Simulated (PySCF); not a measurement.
# How long does PBE0 take for C4H13PSi2?

C4H13PSi2 (SMILES CC1CC1[SiH2]P[SiH3]) has 20 atoms, and is taken here as neutral and with spin multiplicity 1. An NMR calculation at the PBE0/pcSseg-1 level (205 basis functions) needed 95 s in PySCF, on 1 thread of an Intel Xeon at 2.5 GHz. Every run below took under five minutes.

Neighbour distances include: Si–P 2.26 to 2.27 Å, Si–C 1.86 Å, C–C 1.49 to 1.51 Å, P–H 1.43 Å. NMR calculations, run with PySCF 2.14.0 (with in-house routines). Settings: pcSseg-1 (205 functions); density fitting. Hardware for each run: 1 thread of an Intel Xeon at 2.5 GHz.
- KT3: 2.4 min; mean C shielding 168.5 ppm, mean H shielding 29.31 ppm, HOMO–LUMO gap 5.55 eV
- PBE0 (continuum solvent, tetrahydrofuran): 95 s; mean C shielding 172.1 ppm, mean H shielding 29.18 ppm, HOMO–LUMO gap 7.48 eV

No cost ratio is given, since the runs differ in settings.

Each time is the wall time of a single run on a host shared with other jobs, which makes it rough. The results hold for the settings shown, and need not be converged.
